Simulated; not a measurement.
# CH5AlGeO: results and run times by method

CH5AlGeO has 9 atoms, and is taken here as neutral and with spin multiplicity 1. A run at the r²SCAN-D4/def2-SVP level (103 basis functions) took 2.2 s, on 2 threads of an Arm Neoverse V1. Every run below took under ten seconds.

Neighbour distances include: Ge–C 2.03 Å, Al–O 1.64 Å, C–O 1.43 Å, Ge–H 1.62 Å. Single points, run with an electronic-structure code. Each run used 2 threads of an Arm Neoverse V1.

| Method | Basis | Energy (hartree) | Wall time | Notes |
| --- | --- | --- | --- | --- |
| r²SCAN-D4 | def2-SVP (103 functions) | −2435.21213 | 2.2 s | no search from other starts |
| HF | STO-3G (42 functions) | −2404.85953 | 0.22 s |  |

No cost ratio is given, since the runs differ in settings.

The r²SCAN-D4/def2-SVP run was launched with `dft run input.yaml --threads 2 --pin off --max-ram 4350MiB --events-out events.jsonl --progress --plain --runs-dir runs`.

Each time is the wall time of a single run on a shared host, where other jobs can slow it. The times of the program are those of a development build of December 2026. Unless noted, its times include a search for a lower state from other starts. The results hold for the settings shown, and need not be converged.
